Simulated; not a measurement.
# Timings for C3H8OSi: LDA, CCSD(T) and more

C3H8OSi (SMILES C=C[SiH2]CO) has 13 atoms, and is taken here as neutral and with spin multiplicity 1. A run at the CCSD(T)/def2-TZVPP level (278 basis functions) finished in 3.9 min, on 4 threads of an Arm Neoverse V2. Every run below took under five minutes.

Neighbour distances include: Si–C 1.86 to 1.89 Å, C–O 1.42 Å, C–C 1.33 Å, Si–H 1.49 Å. Single points, run with an electronic-structure code. Each one ran with 4 threads of an Arm Neoverse V2.

| Method | Basis | Energy (hartree) | Correlation energy (hartree) | HOMO–LUMO gap (eV) | Dipole (D) | Wall time | Notes |
| --- | --- | --- | --- | --- | --- | --- | --- |
| LDA | def2-TZVPP (278 functions) | −481.06726 | – | 4.11 | – | 1.4 s |  |
| BLYP-D4 | def2-TZVPP (278 functions) | −483.84090 | – | 4.27 | – | 2.3 s |  |
| B97M-V | def2-TZVPP (278 functions) | −483.80486 | – | 4.88 | – | 11 s |  |
| r²SCAN-D4 | def2-TZVPP (278 functions) | −483.76252 | – | 4.71 | 1.61 | 5.5 s | also forces |
| HSE06-D4 | def2-TZVPP (278 functions) | −483.53827 | – | 5.90 | – | 3.6 s |  |
| PBE0-D4 | def2-TZVPP (278 functions) | −483.55624 | – | 6.68 | – | 3.4 s |  |
| ωB97X-V | def2-TZVPP (278 functions) | −483.79483 | – | 11.31 | – | 8.5 s |  |
| B2PLYP | def2-TZVPP (278 functions) | −483.61756 | – | – | – | 6.5 s | 9 frozen orbitals |
| MP2 | def2-QZVPP (538 functions) | −483.05542 | −0.92561 | – | – | 31 s | 9 frozen orbitals |
| RPA@PBE | def2-TZVPP (278 functions) | −483.50348 | −1.44943 | – | – | 6.5 s | 9 frozen orbitals |
| CCSD(T) | def2-TZVPP (278 functions) | −483.06321 | −0.95145 | – | – | 3.9 min | 9 frozen orbitals |

On like hardware and at like settings, B2PLYP/def2-TZVPP took about 4.7 times as long as LDA/def2-TZVPP, RPA@PBE/def2-TZVPP about 4.7 times and CCSD(T)/def2-TZVPP about 170 times. No ratio to LDA/def2-TZVPP is drawn for r²SCAN-D4/def2-TZVPP or MP2/def2-QZVPP, since the runs differ in settings.

The CCSD(T)/def2-TZVPP run was launched with `dft run in.yaml --threads 4 --pin off --events-out ev --progress --plain --max-ram 10444MiB`.

Times are wall-clock times, each measured once on a shared host, where other jobs can slow it. The times of the program are those of a development build of December 2026. Unless noted, its times include a search for a lower state from other starts. The results hold for the settings shown, and need not be converged.
